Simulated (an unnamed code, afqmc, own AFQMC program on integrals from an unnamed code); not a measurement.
# The cost of calculations on GeSiH3

GeSiH3 has 5 atoms, and is taken here as neutral and with spin multiplicity 2. A run at the CCSDT(Q)/cc-pVTZ level (119 basis functions) took 48 s in the unnamed code, on one NVIDIA H100 GPU and 2 threads of an AMD EPYC 7R13 (Zen 3).

Neighbour distances: Ge–Si 2.42 Å, Ge–H 1.54 to 1.55 Å. Single points, computed with the unnamed code. Settings: cc-pVTZ (119 functions); unrestricted.

| Method | Energy (hartree) | Correlation energy (hartree) | Wall time | Hardware | Notes |
| --- | --- | --- | --- | --- | --- |
| PBE | −2367.77764 | – | 13 s | 1 × NVIDIA H100 + 2 threads, AMD EPYC 7R13 (Zen 3) |  |
| r²SCAN | −2368.20816 | – | 15 s | 1 × NVIDIA H100 + 2 threads, AMD EPYC 7R13 (Zen 3) |  |
| HF | −2366.01662 | – | 24 s | 1 thread, AMD EPYC 7R13 (Zen 3) |  |
| B3LYP | −2368.32034 | – | 15 s | 1 × NVIDIA H100 + 2 threads, AMD EPYC 7R13 (Zen 3) |  |
| PBE0 | −2367.86192 | – | 12 s | 1 × NVIDIA H100 + 2 threads, AMD EPYC 7R13 (Zen 3) |  |
| ωB97M-V | −2368.10045 | – | 16 s | 1 × NVIDIA H100 + 2 threads, AMD EPYC 7R13 (Zen 3) |  |
| B2PLYP | −2367.70952 | – | 20 s | 1 × NVIDIA H100 + 2 threads, AMD EPYC 7R13 (Zen 3) | 19 frozen orbitals |
| RPA@PBE | −2366.40451 | −0.42715 | 17 s | 1 × NVIDIA H100 + 2 threads, AMD EPYC 7R13 (Zen 3) | 19 frozen orbitals |
| CCSD(T) | −2366.26420 | −0.24787 | 12 s | 1 × NVIDIA H100 + 2 threads, AMD EPYC 7R13 (Zen 3) | 19 frozen orbitals |
| CCSDT(Q) | −2366.26622 | −0.24989 | 48 s | 1 × NVIDIA H100 + 2 threads, AMD EPYC 7R13 (Zen 3) | 19 frozen orbitals |

No ratio to PBE is drawn for the higher levels, because of searches for a lower state. ⟨S²⟩ of the unrestricted determinant reaches 1.00, against 0.75 for a pure spin state. CCSDT(Q) lies 2.02 millihartree below CCSD(T). The T1 diagnostic reaches 0.066, so coupled cluster is less dependable here than usual.

The geometry is the same as above. Single point, run with afqmc (an in-house AFQMC program). Settings: cc-pVDZ (60 functions); unrestricted; 11 correlated electrons; integrals made beforehand. AFQMC/CISD (phaseless, with the CISD trial state; statistical error 0.40 millihartree) result: energy −2366.14345 hartree.

Another geometry was used too. Neighbour distances: Ge–Si 2.43 Å, Ge–H 1.52 to 1.53 Å. The geometry need not be a minimum. Single points, run with the unnamed code. Settings: cc-pVDZ (60 functions). Each run used 1 thread of an Intel Xeon Platinum 8259CL (Cascade Lake).

| Method | Energy (hartree) | Correlation energy (hartree) | Wall time | Notes |
| --- | --- | --- | --- | --- |
| PBE | −2367.69427 | – | 6.5 s | unrestricted |
| MP2 | −2366.09136 | −0.16356 | 13 s | 19 frozen orbitals; restricted open-shell; also forces |

No cost ratio is given, since the runs differ in settings.

The CCSDT(Q)/cc-pVTZ run was launched with `dft run in.yaml --threads 2 --pin off --events-out ev --progress --plain --max-ram 24576MiB --backend cuda --devices 0, --max-vram 18GiB`.

Each time is the wall time of a single run on a host shared with other jobs, which makes it rough. Other jobs may have used the GPU too. The unnamed code was a development build of December 2026, and later builds may differ in speed. Unless noted, its times include a search for a lower state from other starts. Results belong to these settings; their convergence is not shown here.
